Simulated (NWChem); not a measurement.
# How long does PBE0 take for C2H2BBr?

C2H2BBr (SMILES [CH+]=[C]BBr) has 6 atoms, and is taken here with a charge of +1 and with spin multiplicity 2. A run at the PBE0/def2-SVP level (84 basis functions) finished in 79 s in NWChem, on 1 thread of an Intel Xeon Platinum 8375C (Ice Lake). Every run below took under five minutes.

Neighbour distances include: B–Br 1.83 Å, C–C 1.22 Å, B–C 1.48 Å, C–H 1.06 Å. Single points with forces, run with NWChem 7.3.0. Settings: unrestricted.

| Method | Basis | Energy (hartree) | Wall time | Hardware |
| --- | --- | --- | --- | --- |
| BP86 | 6-311G** (110 functions) | −2676.26770 | 61 s | 1 thread, Intel Xeon Platinum 8559C (Emerald Rapids) |
| HF | def2-SVP (84 functions) | −2673.22131 | 45 s | 1 thread, Intel Xeon Platinum 8375C (Ice Lake) |
| PBE0 | def2-SVP (84 functions) | −2675.18159 | 79 s | 1 thread, Intel Xeon Platinum 8375C (Ice Lake) |

No ratio to BP86/6-311G** is drawn for PBE0/def2-SVP, since the runs differ in hardware and settings.

The PBE0/def2-SVP run was launched with `nwchem input.nw > input.out`.

Each time is the wall time of a single run on a host shared with other jobs, which makes it rough. Results belong to these settings; their convergence is not shown here.
